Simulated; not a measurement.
# What r²SCAN and CCSD(T) cost for C3H8N2SSi2

C3H8N2SSi2 (SMILES N#C[SiH]1N[SiH2]CCS1) has 16 atoms, and is taken here as neutral and with spin multiplicity 1. A run at the CCSD(T)/def2-SVP level (164 basis functions) finished in 54 s, on 4 threads of an Arm Neoverse V1. Every run below took under a minute.

Neighbour distances include: Si–S 2.13 Å, C–S 1.86 Å, Si–N 1.72 to 1.76 Å, Si–C 1.87 to 1.91 Å. Single points, run with an electronic-structure code. Each run used 4 threads of an Arm Neoverse V1.

| Method | Basis | Energy (hartree) | Correlation energy (hartree) | HOMO–LUMO gap (eV) | Dipole (D) | Wall time | Notes |
| --- | --- | --- | --- | --- | --- | --- | --- |
| PBE0 | def2-SVPD (239 functions) | −1204.78991 | – | 6.67 | 3.71 | 11 s | also forces |
| MP2 | def2-TZVPP (393 functions) | −1204.07691 | −1.29450 | – | – | 18 s | 20 frozen orbitals |
| CCSD(T) | def2-SVP (164 functions) | −1203.32055 | −1.14939 | – | – | 54 s | 20 frozen orbitals |

No ratio to PBE0/def2-SVPD is drawn for MP2/def2-TZVPP or CCSD(T)/def2-SVP, since the runs differ in settings.

Another geometry was used too. Neighbour distances include: Si–S 2.13 Å, C–S 1.83 Å, Si–N 1.72 to 1.74 Å, Si–C 1.87 to 1.90 Å. Single point, run with an electronic-structure code. Settings: def2-SVP (164 functions); no search from other starts. r²SCAN-D4 took 3.3 s on 4 threads of an Arm Neoverse V1. Result: energy −1205.20596 hartree.

The CCSD(T)/def2-SVP run was launched with `dft run input.yaml --threads 4 --pin off --max-ram 7830MiB --events-out events.jsonl --progress --plain --runs-dir runs`.

Times are wall-clock times, each measured once on a shared host, where other jobs can slow it. The times of the program are those of a development build of December 2026. Unless noted, its times include a search for a lower state from other starts. Results belong to these settings; their convergence is not shown here.
